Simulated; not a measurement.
Cd6S6 at 6 levels of theory: results, times and hardware

Cd6S6 has 12 atoms, and is taken here as neutral and with spin multiplicity 1. A run at the RPA@PBE/def2-TZVP level (462 basis functions) finished in 7.5 s, on one NVIDIA H100 GPU and 2 threads of an AMD EPYC 7R13 (Zen 3), building on an earlier run. Every run below took under a minute.

Neighbour distances: Cd–Cd 3.19 to 3.59 Å, Cd–S 2.47 to 2.72 Å. Single points, computed with an electronic-structure code. Settings: no search from other starts.

Method     Basis                      Energy (hartree)  Correlation energy (hartree)  HOMO–LUMO gap (eV)  Wall time  Hardware                                            Notes
PBE-D4     def2-TZVP (462 functions)  −3395.32576       –                             2.15                6.5 s      1 × NVIDIA H100 + 2 threads, AMD EPYC 7R13 (Zen 3)  density fitting; core potential; started from an earlier run; also forces
r²SCAN-D4  def2-TZVP (462 functions)  −3396.49767       –                             2.56                7.0 s      1 × NVIDIA H100 + 2 threads, AMD EPYC 7R13 (Zen 3)  density fitting; core potential; started from an earlier run
HF         STO-3G (216 functions)     −34829.46398      –                             10.11               31 s       2 threads, AMD EPYC 7R13 (Zen 3)
PBE0-D4    def2-TZVP (462 functions)  −3395.45522       –                             3.88                6.0 s      1 × NVIDIA H100 + 2 threads, AMD EPYC 7R13 (Zen 3)  density fitting; core potential; started from an earlier run; also forces
MP2        def2-TZVP (462 functions)  −3390.94244       −4.07261                      –                   5.5 s      1 × NVIDIA H100 + 2 threads, AMD EPYC 7R13 (Zen 3)  30 frozen orbitals; core potential; started from an earlier run
RPA@PBE    def2-TZVP (462 functions)  −3392.23623       −5.61245                      –                   7.5 s      1 × NVIDIA H100 + 2 threads, AMD EPYC 7R13 (Zen 3)  30 frozen orbitals; core potential; started from an earlier run

No ratio to PBE-D4/def2-TZVP is drawn for the higher levels, because of different settings or a start from an earlier run.

The RPA@PBE/def2-TZVP run was launched with:
    dft run in.yaml --threads 2 --pin off --events-out ev --progress --plain --max-ram 32768MiB --backend cuda --devices 0, --max-vram 18GiB

Each time is the wall time of a single run on a host shared with other jobs, which makes it rough. Other jobs may have used the GPU too. The program was a development build of December 2026, and later builds may differ in speed. Results belong to these settings; their convergence is not shown here.
